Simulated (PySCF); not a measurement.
C4H4F3NO at 3 levels of theory: results, times and hardware

C4H4F3NO (SMILES C=NC(=C)OC(F)(F)F) has 13 atoms, and is taken here as neutral and with spin multiplicity 1. An NMR calculation at the X3LYP/aug-cc-pVDZ level (243 basis functions) finished in 20 s in PySCF, on 1 thread of an Intel Xeon 6975P-C (Granite Rapids). Every run below took under a minute.

Neighbour distances include: C–F 1.33 to 1.34 Å, C–O 1.31 to 1.43 Å, C–N 1.26 to 1.36 Å, C–C 1.33 Å. NMR calculations, computed with PySCF 2.14.0 (with in-house routines). Settings: density fitting. Each run used 1 thread of an Intel Xeon 6975P-C (Granite Rapids).

Method  Basis                        Mean C shielding (ppm)  Mean H shielding (ppm)  HOMO–LUMO gap (eV)  Wall time  Notes
OLYP    def2-SVP (146 functions)     63.3                    25.42                   3.97                13 s       continuum solvent, dimethylsulfoxide
X3LYP   aug-cc-pVDZ (243 functions)  61.0                    25.31                   5.52                20 s
ωB97X   pcSseg-1 (173 functions)     49.5                    25.22                   10.33               22 s       also field gradients

No ratio to OLYP/def2-SVP is drawn for X3LYP/aug-cc-pVDZ or ωB97X/pcSseg-1, since the runs differ in settings.

Each time is the wall time of a single run on a host shared with other jobs, which makes it rough. The results hold for the settings shown, and need not be converged.
